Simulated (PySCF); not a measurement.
# What KT2 and PBE0 cost for C6H9ClO

C6H9ClO (SMILES ClC1CCC2OC2C1) has 17 atoms, and is taken here as neutral and with spin multiplicity 1. An NMR calculation at the PBE0/pcSseg-1 level (188 basis functions) took 47 s in PySCF, on 1 thread of an Arm Neoverse N1.

Neighbour distances: C–Cl 1.79 Å, C–O 1.40 Å, C–C 1.47 to 1.53 Å, C–H 1.09 Å. NMR calculations, computed with PySCF 2.14.0 (with in-house routines). Settings: pcSseg-1 (188 functions); density fitting.

| Method | Mean C shielding (ppm) | Mean H shielding (ppm) | HOMO–LUMO gap (eV) | Wall time | Hardware | Notes |
| --- | --- | --- | --- | --- | --- | --- |
| KT2 | 140.3 | 29.24 | 6.07 | 42 s | 1 thread, Arm Neoverse V1 |  |
| PBE0 | 143.1 | 29.42 | 8.62 | 47 s | 1 thread, Arm Neoverse N1 | also field gradients |

No ratio is drawn from the two times, since the runs differ in hardware and settings.

Each time is the wall time of a single run on a shared host, where other jobs can slow it. Results belong to these settings; their convergence is not shown here.
